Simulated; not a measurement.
# Timings for GaB2SiH2: HF and r²SCAN

GaB2SiH2 (SMILES B#[B-][Si]#[Ga-2].[H+].[H+]) has 6 atoms, and is taken here with a charge of −1 and with spin multiplicity 1. A run at the r²SCAN-D4/def2-SVPD level (118 basis functions) took 1.7 s, on 2 threads of an Intel Xeon 6975P-C (Granite Rapids). Every run below took under ten seconds.

Neighbour distances: Ga–Si 2.58 Å, B–Si 1.86 Å, B–B 1.41 Å. No bond of normal length joins GaB2Si, H and H, which come within 2.28 Å. Single points, run with an electronic-structure code. Each one ran with 2 threads of an Intel Xeon 6975P-C (Granite Rapids).

| Method | Basis | Energy (hartree) | Wall time | Notes |
| --- | --- | --- | --- | --- |
| r²SCAN-D4 | def2-SVPD (118 functions) | −2264.50462 | 1.7 s | no search from other starts |
| HF | STO-3G (39 functions) | −2235.63303 | 0.64 s |  |

No cost ratio is given, since the runs differ in settings.

The r²SCAN-D4/def2-SVPD run was launched with `dft run input.yaml --threads 2 --pin off --max-ram 4350MiB --events-out events.jsonl --progress --plain --runs-dir runs`.

Times are wall-clock times, each measured once on a shared host, where other jobs can slow it. The times of the program are those of a development build of December 2026. Unless noted, its times include a search for a lower state from other starts. The results hold for the settings shown, and need not be converged.
